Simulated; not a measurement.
Timings for InAl34N36: r²SCAN and HSE06

The system is a supercell of composition InAl34N36 with a charge of −3 per cell. A run at the HSE06 level (71 atoms, 1×1×1 shifted k mesh) finished in 68 s, on 8 threads of an Intel Xeon at 2.7 GHz. Every run below took under five minutes.

Cell: 71 atoms, edges of 9.389, 9.389 and 10.035 Å, angles of 90°, 90° and 120°, 10.79 Å³ per atom. Single points with forces, computed with an electronic-structure code. Settings: a 1×1×1 shifted k mesh; no spin polarisation. Each one ran with 8 threads of an Intel Xeon at 2.7 GHz.

Method  Basis                         Gap (eV)  Largest force (eV/Å)  Wall time
r²SCAN  PAW (an earlier set), 500 eV  3.99      0.203                 10 s
HSE06   PAW (an earlier set), 420 eV  4.80      0.291                 68 s

No cost ratio is given, since the runs differ in settings.

The HSE06 run was launched with:
    dft run input.yaml --threads 8 --pin off --max-ram 19783MiB --backend cpu --events-out ev --progress --plain --runs-dir out

Times are wall-clock times, each measured once on a host shared with other jobs, which makes it rough. The program was a development build of December 2026, and later builds may differ in speed. Gaps lie between the cell's highest filled and lowest empty level on the k mesh. The 1×1×1 mesh is coarse, and a denser one would cost more. Results belong to these settings; their convergence is not shown here.
